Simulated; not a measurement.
# Timings for CH3LiOS: PBE, CCSD(T) and more

CH3LiOS has 7 atoms, and is taken here as neutral and with spin multiplicity 1. A run at the CCSD(T)/def2-TZVPP level (165 basis functions) finished in 32 s, on 2 threads of an Arm Neoverse V1. Every run below took under a minute.

Neighbour distances include: C–S 2.10 Å, Li–S 2.33 Å, C–O 1.29 Å, Li–O 1.72 Å. Single points, computed with an electronic-structure code. Settings: def2-TZVPP (165 functions). Each one ran with 2 threads of an Arm Neoverse V1.
- PBE-D4: 1.9 s; energy −520.63121 hartree
- r²SCAN-D4: 4.2 s; energy −520.85943 hartree
- B3LYP-D4: 2.7 s; energy −520.98637 hartree
- PBE0-D4: 2.5 s; energy −520.66551 hartree, HOMO–LUMO gap 6.08 eV
- ωB97M-V: 9.0 s; energy −520.87373 hartree
- CCSD(T) (7 frozen orbitals): 32 s; energy −520.24140 hartree, correlation energy −0.69445 hartree

At the same numerical settings on the same kind of machine, r²SCAN-D4 took about 2.2 times as long as PBE-D4, ωB97M-V about 4.9 times and CCSD(T) about 17 times.

The CCSD(T) run was launched with `dft run in.yaml --threads 2 --pin off --events-out ev --progress --plain --max-ram 4352MiB`.

Each time is the wall time of a single run on a shared host, where other jobs can slow it. The times of the program are those of a development build of December 2026. Unless noted, its times include a search for a lower state from other starts. Results belong to these settings; their convergence is not shown here.
